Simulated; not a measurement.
PtBr2: results and run times by method

The system is a crystal of composition PtBr2. A run at the r²SCAN+U level (3 atoms, 6×6×6 k mesh) took 3.0 min, on 2 threads of an Arm Neoverse V1. Every run below took under five minutes.

Cell: 3 atoms, space group R-3m, edges of 6.562 Å, angles of 36°, 29.10 Å³ per atom. Single points with forces and stress, run with an electronic-structure code. Settings: a 6×6×6 k mesh; spin-polarised.

Method    Basis        Gap (eV)  Pressure (GPa)  Largest force (eV/Å)  Net moment (μB)  Wall time  Hardware                    Notes
LDA       PAW, 420 eV  none      −9.2            1.322                 1.85             6.3 s      2 threads, Arm Neoverse V1  also fields on a grid
PBE+U     PAW, 420 eV  0.83      −3.7            0.709                 2.00             15 s       2 threads, Arm Neoverse N1  U = 3 eV on Pt; also populations
r²SCAN+U  PAW, 500 eV  none      7.7             1.300                 4.00             3.0 min    2 threads, Arm Neoverse V1  U = 6 eV on Pt; total moment held

No ratio to PBE+U is drawn for r²SCAN+U, since the runs differ in hardware and settings. The forces show that the atoms are well away from equilibrium.

The r²SCAN+U run was launched with:
    dft run input.yaml --threads 2 --pin off --max-ram 5632MiB --backend cpu --events-out ev --progress --plain --runs-dir out

Times are wall-clock times, each measured once on a host shared with other jobs, which makes it rough. The program was a development build of December 2026, and later builds may differ in speed. With spin, its times can include a search for a lower state. Gaps are read on the k mesh, which can miss the band edges. Some runs may not have reached the lowest state. The results hold for the settings shown, and need not be converged.
